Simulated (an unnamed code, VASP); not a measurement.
How long does HSE06 take for Sr2BN2I?

The system is a periodic cell of composition Sr2BN2I. A run at the HSE06 level (24 atoms, 2×4×2 k mesh) took 12 min in the unnamed code, on 6 threads of an AMD EPYC 9R45 (Zen 5).

Cell: 24 atoms, space group P2_1/m, edges of 10.323, 4.226 and 13.293 Å, angles of 90°, 91.2° and 90°, 24.15 Å³ per atom. Single points with forces, stress, DOS, Bader charges, populations and fields on a grid, run with the unnamed code. Settings: no spin polarisation. Each one ran with 6 threads of an AMD EPYC 9R45 (Zen 5).

Method  Basis                         k mesh  Gap (eV)  Pressure (GPa)  Largest force (eV/Å)  Wall time  Notes
r²SCAN  PAW (an earlier set), 500 eV  4×8×2   3.02      0.0             0.003                 83 s       also bands on a path
HSE06   PAW (an earlier set), 420 eV  2×4×2   3.64      −0.1            0.164                 12 min     also bands on a path
PBE0    PAW (an earlier set), 420 eV  2×4×2   4.34      −0.1            0.175                 2.9 min

No ratio to r²SCAN is drawn for HSE06 or PBE0, since the runs differ in settings.

Starting cell: 24 atoms, space group P2_1/m, edges of 10.284, 4.224 and 13.246 Å, angles of 90°, 90.9° and 90°, 23.97 Å³ per atom. Relaxation of cell and atoms, run with the unnamed code. Settings: plane waves to 500 eV with PAW (an earlier set); a 2×6×2 k mesh; no spin polarisation. r²SCAN took 85 s on 6 threads of an AMD EPYC 9R45 (Zen 5). Result: relaxed volume 24.15 Å³/atom, gap 3.02 eV.

The cell is the same as at the start just above. Single point with forces, stress and field gradients, run with VASP 6.6.1. Settings: plane waves to 520 eV with PAW (B, I, N, Sr_sv); a 3×7×2 k mesh; no spin polarisation; PBEsol. Result: gap 2.47 eV, pressure −0.7 GPa, largest force 1.386 eV/Å.

The forces show that the atoms are well away from equilibrium. A busy host probably lengthened the run of PBEsol.

The HSE06 run was launched with:
    dft run input.yaml --threads 6 --pin off --max-ram 14336MiB --backend cpu --events-out ev --progress --plain --runs-dir out

Each time is the wall time of a single run on a shared host, where other jobs can slow it. The unnamed code was a development build of December 2026, and later builds may differ in speed. Gaps are read on the k mesh, which can miss the band edges. Results belong to these settings; their convergence is not shown here.
